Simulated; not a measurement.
# The cost of calculations on CuSi2H4F

CuSi2H4F (SMILES F[SiH]([SiH3])[Cu]) has 8 atoms, and is taken here as neutral and with spin multiplicity 1. A run at the CCSD(T)/def2-SVP level (101 basis functions) took 48 s, on 1 thread of an AMD EPYC (Zen 3).

Neighbour distances: Cu–Si 2.23 Å, Si–Si 2.34 Å, Si–F 1.65 Å, Si–H 1.50 Å. Single points, run with an electronic-structure code. Each run used 1 thread of an AMD EPYC (Zen 3).
- PBE0 (def2-TZVPD, 210 functions; also forces): 32 s; energy −2321.28740 hartree, HOMO–LUMO gap 4.52 eV, dipole 3.67 D
- MP2 (def2-TZVPP, 235 functions; 16 frozen orbitals): 28 s; energy −2320.04295 hartree, correlation energy −1.36691 hartree
- CCSD(T) (def2-SVP, 101 functions; 16 frozen orbitals): 48 s; energy −2318.90401 hartree, correlation energy −0.79752 hartree

No ratio to PBE0/def2-TZVPD is drawn for MP2/def2-TZVPP or CCSD(T)/def2-SVP, since the runs differ in settings.

Another geometry was used too. Neighbour distances: Cu–Si 2.26 Å, Si–Si 2.33 Å, Si–F 1.66 Å, Si–H 1.47 to 1.49 Å. Single point, run with an electronic-structure code. Settings: def2-SVP (101 functions); no search from other starts. r²SCAN-D4 took 8.1 s on 1 thread of an AMD EPYC (Zen 3). Result: energy −2321.17441 hartree, HOMO–LUMO gap 3.00 eV.

The CCSD(T)/def2-SVP run was launched with `dft run input.yaml --threads 1 --pin off --max-ram 2610MiB --events-out events.jsonl --progress --plain --runs-dir runs`.

Times are wall-clock times, each measured once on a host shared with other jobs, which makes it rough. The program was a development build of December 2026, and later builds may differ in speed. Unless noted, its times include a search for a lower state from other starts. Results belong to these settings; their convergence is not shown here.
